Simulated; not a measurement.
# How long does CCSD(T) take for C3H5GeN?

C3H5GeN (SMILES N#CC=[CH][GeH3]) has 10 atoms, and is taken here as neutral and with spin multiplicity 1. A run at the CCSD(T)/def2-SVP level (113 basis functions) needed 13 s, on 2 threads of an Intel Xeon Platinum 8259CL (Cascade Lake).

Neighbour distances include: Ge–C 1.95 Å, C–N 1.16 Å, C–C 1.35 to 1.43 Å, Ge–H 1.54 Å. Single points, computed with an electronic-structure code. Hardware for each run: 2 threads of an Intel Xeon Platinum 8259CL (Cascade Lake).

| Method | Basis | Energy (hartree) | Correlation energy (hartree) | Wall time | Notes |
| --- | --- | --- | --- | --- | --- |
| MP2 | def2-TZVPP (242 functions) | −2247.26967 | −0.91569 | 7.8 s | 13 frozen orbitals |
| CCSD(T) | def2-SVP (113 functions) | −2246.73274 | −0.83709 | 13 s | 13 frozen orbitals |

No ratio is drawn from the two times, since the runs differ in settings.

Another geometry was used too. Neighbour distances include: Ge–C 1.95 Å, C–N 1.15 Å, C–C 1.33 to 1.41 Å, Ge–H 1.49 Å. Single point, computed with an electronic-structure code. Settings: def2-SVP (113 functions); no search from other starts. r²SCAN-D4 took 1.9 s on 2 threads of an Intel Xeon Platinum 8259CL (Cascade Lake). Result: energy −2248.52415 hartree, HOMO–LUMO gap 4.71 eV.

The CCSD(T)/def2-SVP run was launched with `dft run input.yaml --threads 2 --pin off --max-ram 5220MiB --events-out events.jsonl --progress --plain --runs-dir runs`.

Each time is the wall time of a single run on a host shared with other jobs, which makes it rough. The program was a development build of December 2026, and later builds may differ in speed. Unless noted, its times include a search for a lower state from other starts. The results hold for the settings shown, and need not be converged.
